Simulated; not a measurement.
# NaCd15S16: results and run times by method

The system is a supercell of composition NaCd15S16 with a charge of +1 per cell. A run at the HSE06 level (32 atoms, 1×1×1 shifted k mesh) took 48 s, on one NVIDIA H100 GPU and 2 threads of an AMD EPYC 7R13 (Zen 3), building on an earlier run. Every run below took under a minute.

Cell: 32 atoms, edges of 8.328, 8.328 and 13.535 Å, angles of 90°, 90° and 120°, 25.40 Å³ per atom. Single points with forces, run with an electronic-structure code. Settings: a 1×1×1 shifted k mesh; spin-polarised; total moment held. Each one ran with one NVIDIA H100 GPU and 2 threads of an AMD EPYC 7R13 (Zen 3).
- PBE (plane waves to 550 eV with PAW (an earlier set)): 3.2 s; gap 0.13 eV, largest force 0.023 eV/Å, net moment 2.00 μB
- r²SCAN (plane waves to 500 eV with PAW (an earlier set)): 5.5 s; gap 0.18 eV, largest force 0.052 eV/Å, net moment 2.00 μB
- HSE06 (plane waves to 420 eV with PAW (an earlier set); started from an earlier run; also populations, field gradients and analysis of states): 48 s; largest force 0.251 eV/Å

No ratio to PBE is drawn for r²SCAN or HSE06, since the runs differ in settings. At one k point in this cell, the results of HSE06 may be off.

Times are wall-clock times, each measured once on a host shared with other jobs, which makes it rough. Other jobs may have used the GPU too. The times of the program are those of a development build of December 2026. With spin, its times can include a search for a lower state. Gaps lie between the cell's highest filled and lowest empty level on the k mesh. The 1×1×1 mesh is coarse, and a denser one would cost more. Results belong to these settings; their convergence is not shown here.
